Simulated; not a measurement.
# Timings for Ga16As3P13: PBEsol and HSE06

The system is a periodic cell of composition Ga16As3P13. A run at the HSE06+SOC level (128 atoms, 1×1×1 k mesh) finished in 26 min, on one NVIDIA GB200 GPU and 8 threads of an Arm Neoverse V2.

Cell: 128 atoms, space group P1, edges of 15.498 Å, angles of 60°, 20.56 Å³ per atom. Single point with forces, populations and analysis of states, computed with an electronic-structure code. Settings: plane waves to 420 eV with PAW; a 1×1×1 k mesh; noncollinear spin. HSE06+SOC took 26 min on one NVIDIA GB200 GPU and 8 threads of an Arm Neoverse V2. Result: gap 2.06 eV, largest force 0.083 eV/Å.

Starting cell: 128 atoms, space group P1, edges of 15.501 Å, angles of 60°, 20.58 Å³ per atom. Relaxation of the atoms and part of the cell, computed with an electronic-structure code. Further output: populations. Settings: plane waves to 420 eV with PAW; a 1×1×1 shifted k mesh; no spin polarisation. PBEsol took 6.1 s on one NVIDIA GB200 GPU and 8 threads of an Arm Neoverse V2. Result: relaxed volume 20.56 Å³/atom, gap 1.60 eV.

The HSE06+SOC run was launched with `dft run in.yaml --threads 8 --pin off --max-ram 118750MiB --runs-dir r --events-out ev --progress --plain --backend cuda --devices 0, --max-vram 170GiB`.

Times are wall-clock times, each measured once on a host shared with other jobs, which makes it rough. Other jobs may have used the GPU too. The times of the program are those of a development build of December 2026. With spin, its times can include a search for a lower state. Gaps are read on the k mesh, which can miss the band edges. The results hold for the settings shown, and need not be converged.
